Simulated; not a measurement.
The cost of calculations on MgBH2S

MgBH2S has 5 atoms, and is taken here as neutral and with spin multiplicity 2. A run at the r²SCAN-D4/def2-SVP level (60 basis functions) needed 2.7 s, on 1 thread of an Arm Neoverse V1.

Neighbour distances: Mg–S 2.66 Å, B–S 1.62 Å, Mg–B 2.42 Å, Mg–H 1.59 to 1.71 Å. Single points, computed with an electronic-structure code. Settings: unrestricted. Each one ran with 1 thread of an Arm Neoverse V1.

Method     Basis                    Energy (hartree)  Wall time  Notes
r²SCAN-D4  def2-SVP (60 functions)  −623.94519        2.7 s      no search from other starts
HF         STO-3G (25 functions)    −615.69334        0.16 s

No ratio is drawn from the two times, since the runs differ in settings.

The r²SCAN-D4/def2-SVP run was launched with:
    dft run input.yaml --threads 1 --pin off --max-ram 2610MiB --events-out events.jsonl --progress --plain --runs-dir runs

Each time is the wall time of a single run on a host shared with other jobs, which makes it rough. The program was a development build of December 2026, and later builds may differ in speed. Unless noted, its times include a search for a lower state from other starts. Results belong to these settings; their convergence is not shown here.
